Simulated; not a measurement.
# The cost of calculations on C4H16HfO8Si

C4H16HfO8Si has 30 atoms, and is taken here as neutral and with spin multiplicity 1. A run at the CCSD(T)/def2-SVP level (281 basis functions) needed 18 s, on one NVIDIA H100 GPU and 4 threads of an AMD EPYC 7R13 (Zen 3).

Neighbour distances include: Hf–Si 3.29 Å, Hf–O 1.93 to 2.23 Å, Si–O 1.67 to 1.89 Å, C–O 1.39 to 1.42 Å. Single points, run with an electronic-structure code. Settings: core potential. Each one ran with one NVIDIA H100 GPU and 4 threads of an AMD EPYC 7R13 (Zen 3).

| Method | Basis | Energy (hartree) | Dipole (D) | Wall time | Notes |
| --- | --- | --- | --- | --- | --- |
| LDA | def2-TZVPP | −1095.10840 | 2.82 | 4.9 s | also forces |
| PBE-D4 | def2-TZVPP | −1101.18988 | 2.83 | 5.0 s | also forces |
| B97M-V | def2-TZVPP | −1101.91694 | 2.84 | 5.6 s | also forces |
| r²SCAN-D4 | def2-TZVPP | −1101.78286 | 2.81 | 4.3 s | also forces |
| B3LYP-D4 | def2-TZVPP | −1102.25313 | 2.75 | 3.8 s | also forces |
| PBE0-D4 | def2-TZVPP | −1101.20524 | 2.75 | 3.6 s | also forces |
| ωB97M-V | def2-TZVPP | −1101.81209 | 2.71 | 8.4 s | also forces |
| PBE-QIDH | def2-TZVPP | −1100.93280 | – | 6.0 s |  |
| MP2 | def2-TZVPP | −1099.98307 | – | 3.7 s |  |
| CCSD(T) | def2-SVP (281 functions) | −1098.40715 | – | 18 s |  |

No ratio to PBE-D4/def2-TZVPP is drawn for the higher levels, because of different settings or a GPU on a shared host.

Times are wall-clock times, each measured once on a host shared with other jobs, which makes it rough. Other jobs may have used the GPU too. The times of the program are those of a development build of December 2026. Unless noted, its times include a search for a lower state from other starts. The results hold for the settings shown, and need not be converged.
